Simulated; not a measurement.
# C4H5NO2S2: results and run times by method

C4H5NO2S2 (SMILES CS(=O)c1ncc(O)s1) has 14 atoms, and is taken here as neutral and with spin multiplicity 1. A run at the CCSD(T)/def2-SVP level (159 basis functions) finished in 76 s, on 4 threads of an Arm Neoverse V1. Every run below took under five minutes.

Neighbour distances include: S–O 1.52 Å, C–S 1.76 to 1.85 Å, C–O 1.35 Å, C–N 1.30 to 1.37 Å. Single points, computed with an electronic-structure code. Hardware for each run: 4 threads of an Arm Neoverse V1.
- MP2 (def2-TZVPP, 371 functions; 17 frozen orbitals): 18 s; energy −1155.37496 hartree, correlation energy −1.68040 hartree
- CCSD(T) (def2-SVP, 159 functions; 17 frozen orbitals): 76 s; energy −1154.40107 hartree, correlation energy −1.43766 hartree

No cost ratio is given, since the runs differ in settings.

Another geometry was used too. Neighbour distances include: S–O 1.46 Å, C–S 1.74 to 1.85 Å, C–O 1.34 Å, C–N 1.28 to 1.35 Å. Single point, run with an electronic-structure code. Settings: def2-SVP (159 functions); no search from other starts. r²SCAN-D4 took 3.0 s on 4 threads of an Arm Neoverse V1. Result: energy −1156.18126 hartree.

The CCSD(T)/def2-SVP run was launched with `dft run input.yaml --threads 4 --pin off --max-ram 7830MiB --events-out events.jsonl --progress --plain --runs-dir runs`.

Each time is the wall time of a single run on a host shared with other jobs, which makes it rough. The times of the program are those of a development build of December 2026. Unless noted, its times include a search for a lower state from other starts. Results belong to these settings; their convergence is not shown here.
